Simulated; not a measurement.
# What PBE and HSE06 cost for NbSi16N24

The system is a supercell of composition NbSi16N24 with a charge of −3 per cell. A run at the HSE06 level (41 atoms, 1×1×1 shifted k mesh) took 13 s, on 8 threads of an Intel Xeon 6975P-C (Granite Rapids), building on an earlier run. Every run below took under a minute.

Cell: 41 atoms, edges of 7.663, 7.663 and 8.778 Å, angles of 90°, 90° and 120°, 10.89 Å³ per atom. Single points with forces, run with an electronic-structure code. Settings: no spin polarisation. Each run used 8 threads of an Intel Xeon 6975P-C (Granite Rapids).

| Method | Basis | k mesh | Gap (eV) | Largest force (eV/Å) | Wall time | Notes |
| --- | --- | --- | --- | --- | --- | --- |
| PBE | PAW (an earlier set), 420 eV | 2×2×2 shifted | 2.34 | 0.171 | 3.9 s | started from an earlier run; also populations and analysis of states |
| r²SCAN | PAW (an earlier set), 500 eV | 1×1×1 shifted | 2.78 | 0.478 | 2.8 s |  |
| HSE06 | PAW (an earlier set), 420 eV | 1×1×1 shifted | 3.73 | 0.833 | 13 s | started from an earlier run; also populations and analysis of states |

No ratio to PBE is drawn for r²SCAN or HSE06, since the runs differ in settings.

The HSE06 run was launched with `dft run input.yaml --threads 8 --pin off --max-ram 18841MiB --backend cpu --events-out ev --progress --plain --runs-dir out`.

Times are wall-clock times, each measured once on a shared host, where other jobs can slow it. The times of the program are those of a development build of December 2026. Gaps lie between the cell's highest filled and lowest empty level on the k mesh. The 1×1×1 mesh is coarse, and a denser one would cost more. Results belong to these settings; their convergence is not shown here.
